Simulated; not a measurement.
# Cs3P3Te: results and run times by method

The system is a periodic cell of composition Cs3P3Te. A run at the r²SCAN level (7 atoms, 6×6×6 k mesh) finished in 3.6 min, on 1 thread of an Arm Neoverse V1. Every run below took under ten minutes.

Cell: 7 atoms, space group P-1, edges of 6.331, 6.796 and 7.738 Å, angles of 90.3°, 109.4° and 95°, 44.68 Å³ per atom. Single points with forces and stress, run with an electronic-structure code. Settings: a 6×6×6 k mesh; no spin polarisation. Hardware for each run: 1 thread of an Arm Neoverse V1.

| Method | Basis | Gap (eV) | Pressure (GPa) | Largest force (eV/Å) | Wall time | Notes |
| --- | --- | --- | --- | --- | --- | --- |
| PBE | PAW, 420 eV | none | 0.0 | 0.007 | 7.1 min | also bands on a path, DOS, Bader charges, populations and fields on a grid |
| r²SCAN | PAW, 500 eV | none | −0.4 | 0.358 | 3.6 min |  |

No ratio is drawn from the two times, since the runs differ in settings.

The r²SCAN run was launched with `dft run input.yaml --threads 1 --pin off --max-ram 2560MiB --backend cpu --events-out ev --progress --plain --runs-dir out`.

Each time is the wall time of a single run on a shared host, where other jobs can slow it. The program was a development build of December 2026, and later builds may differ in speed. The results hold for the settings shown, and need not be converged.
